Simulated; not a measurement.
How long does r²SCAN take for Sc2SnSe5?

The system is a crystal of composition Sc2SnSe5. A run at the r²SCAN level (8 atoms, 12×12×2 k mesh) needed 35 s, on 1 thread of an Intel Xeon 6975P-C (Granite Rapids).

Cell: 8 atoms, space group P-3m1, edges of 3.877, 3.877 and 17.456 Å, angles of 90°, 90° and 120°, 28.40 Å³ per atom. Single points with forces and stress, run with an electronic-structure code. Settings: no spin polarisation. Each one ran with 1 thread of an Intel Xeon 6975P-C (Granite Rapids).

Method  Basis        k mesh   Gap (eV)  Pressure (GPa)  Largest force (eV/Å)  Wall time
PBE     PAW, 420 eV  6×6×1    0.79      0.0             0.009                 3.7 s
r²SCAN  PAW, 500 eV  12×12×2  1.06      −1.1            0.273                 35 s

No cost ratio is given, since the runs differ in settings.

The r²SCAN run was launched with:
    dft run input.yaml --threads 1 --pin off --max-ram 2560MiB --backend cpu --events-out ev --progress --plain --runs-dir out

Times are wall-clock times, each measured once on a host shared with other jobs, which makes it rough. The program was a development build of December 2026, and later builds may differ in speed. Gaps are read on the k mesh, which can miss the band edges. Results belong to these settings; their convergence is not shown here.
